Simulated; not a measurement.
# AlSiS at 10 levels of theory: results, times and hardware

AlSiS has 3 atoms, and is taken here as neutral and with spin multiplicity 4, which need not be its ground state. A run at the CCSDT(Q)/cc-pVTZ level (102 basis functions) needed 34 s, on one NVIDIA H100 GPU and 2 threads of an AMD EPYC 7R13 (Zen 3). Every run below took under a minute.

Neighbour distances: Si–S 2.21 Å, Al–S 2.22 Å, Al–Si 2.36 Å. Single points, computed with an electronic-structure code. Settings: cc-pVTZ (102 functions); unrestricted.

| Method | Energy (hartree) | Correlation energy (hartree) | Dipole (D) | Wall time | Hardware | Notes |
| --- | --- | --- | --- | --- | --- | --- |
| PBE | −929.64583 | – | – | 11 s | 1 × NVIDIA H100 + 2 threads, AMD EPYC 7R13 (Zen 3) |  |
| r²SCAN | −930.01837 | – | 2.21 | 7.5 s | 1 × NVIDIA H100 + 2 threads, AMD EPYC 7R13 (Zen 3) | also forces |
| HF | −928.38051 | – | – | 4.5 s | 1 thread, AMD EPYC 7R13 (Zen 3) |  |
| B3LYP | −930.13977 | – | – | 4.5 s | 1 × NVIDIA H100 + 2 threads, AMD EPYC 7R13 (Zen 3) |  |
| PBE0 | −929.72228 | – | 2.25 | 6.0 s | 1 × NVIDIA H100 + 2 threads, AMD EPYC 7R13 (Zen 3) | also forces |
| ωB97M-V | −930.03202 | – | 2.43 | 8.5 s | 1 × NVIDIA H100 + 2 threads, AMD EPYC 7R13 (Zen 3) | also forces |
| B2PLYP | −929.72666 | – | – | 7.5 s | 1 × NVIDIA H100 + 2 threads, AMD EPYC 7R13 (Zen 3) | 15 frozen orbitals |
| RPA@PBE | −928.89630 | −0.55136 | – | 15 s | 1 × NVIDIA H100 + 2 threads, AMD EPYC 7R13 (Zen 3) | 15 frozen orbitals |
| CCSD(T) | −928.73123 | −0.35069 | – | 23 s | 1 × NVIDIA H100 + 2 threads, AMD EPYC 7R13 (Zen 3) | 15 frozen orbitals; also forces |
| CCSDT(Q) | −928.73503 | −0.35449 | – | 34 s | 1 × NVIDIA H100 + 2 threads, AMD EPYC 7R13 (Zen 3) | 15 frozen orbitals |

No ratio to PBE is drawn for the higher levels, because of different settings or searches for a lower state. CCSDT(Q) lies 3.80 millihartree below CCSD(T).

The CCSDT(Q) run was launched with `dft run in.yaml --threads 2 --pin off --events-out ev --progress --plain --max-ram 24576MiB --backend cuda --devices 0, --max-vram 18GiB`.

Each time is the wall time of a single run on a shared host, where other jobs can slow it. Other jobs may have used the GPU too. The program was a development build of December 2026, and later builds may differ in speed. Unless noted, its times include a search for a lower state from other starts. Results belong to these settings; their convergence is not shown here.
